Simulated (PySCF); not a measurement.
# Timings for C6H5F3: X3LYP and PBE0

C6H5F3 (SMILES C=CC(=C)C(F)=C(F)F) has 14 atoms, and is taken here as neutral and with spin multiplicity 1. An NMR calculation at the PBE0/pcSseg-1 level (178 basis functions) needed 20 s in PySCF, on 1 thread of an AMD EPYC 7B13 (Zen 3). Every run below took under a minute.

Neighbour distances: C–F 1.33 to 1.35 Å, C–C 1.33 to 1.47 Å, C–H 1.08 Å. NMR calculations with field gradients, run with PySCF 2.14.0 (with in-house routines). Settings: density fitting. Each one ran with 1 thread of an AMD EPYC 7B13 (Zen 3).
- PBE0 (pcSseg-1, 178 functions): 20 s; mean C shielding 46.7 ppm, mean H shielding 25.77 ppm, HOMO–LUMO gap 5.44 eV
- X3LYP (pcSseg-0, 91 functions): 8.4 s; mean C shielding 43.3 ppm, mean H shielding 27.26 ppm, HOMO–LUMO gap 5.27 eV

No ratio is drawn from the two times, since the runs differ in settings.

Each time is the wall time of a single run on a shared host, where other jobs can slow it. Results belong to these settings; their convergence is not shown here.
